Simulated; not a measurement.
# Timings for AlBH4Se: PBE, CCSD(T) and more

AlBH4Se (SMILES [AlH2][BH][SeH]) has 7 atoms, and is taken here as neutral and with spin multiplicity 1. A run at the CCSD(T)/def2-TZVPP level (177 basis functions) took 47 s, on 2 threads of an Arm Neoverse V2. Every run below took under a minute.

Neighbour distances include: B–Se 1.90 Å, Al–B 2.12 Å, Se–H 1.47 Å, Al–H 1.59 to 1.60 Å. Single points, run with an electronic-structure code. Settings: def2-TZVPP (177 functions). Each run used 2 threads of an Arm Neoverse V2.

| Method | Energy (hartree) | Correlation energy (hartree) | HOMO–LUMO gap (eV) | Wall time | Notes |
| --- | --- | --- | --- | --- | --- |
| PBE-D4 | −2670.68372 | – | – | 1.9 s |  |
| r²SCAN-D4 | −2671.16962 | – | – | 4.7 s |  |
| B3LYP-D4 | −2671.30602 | – | – | 2.9 s |  |
| PBE0-D4 | −2670.79330 | – | 4.71 | 2.9 s |  |
| ωB97M-V | −2671.05019 | – | – | 10 s |  |
| CCSD(T) | −2669.28546 | −0.51347 | – | 47 s | 15 frozen orbitals |

With matching settings and hardware, r²SCAN-D4 took about 2.4 times as long as PBE-D4, ωB97M-V about 5.1 times and CCSD(T) about 24 times.

The CCSD(T) run was launched with `dft run in.yaml --threads 2 --pin off --events-out ev --progress --plain --max-ram 4352MiB`.

Times are wall-clock times, each measured once on a shared host, where other jobs can slow it. The program was a development build of December 2026, and later builds may differ in speed. Unless noted, its times include a search for a lower state from other starts. The results hold for the settings shown, and need not be converged.
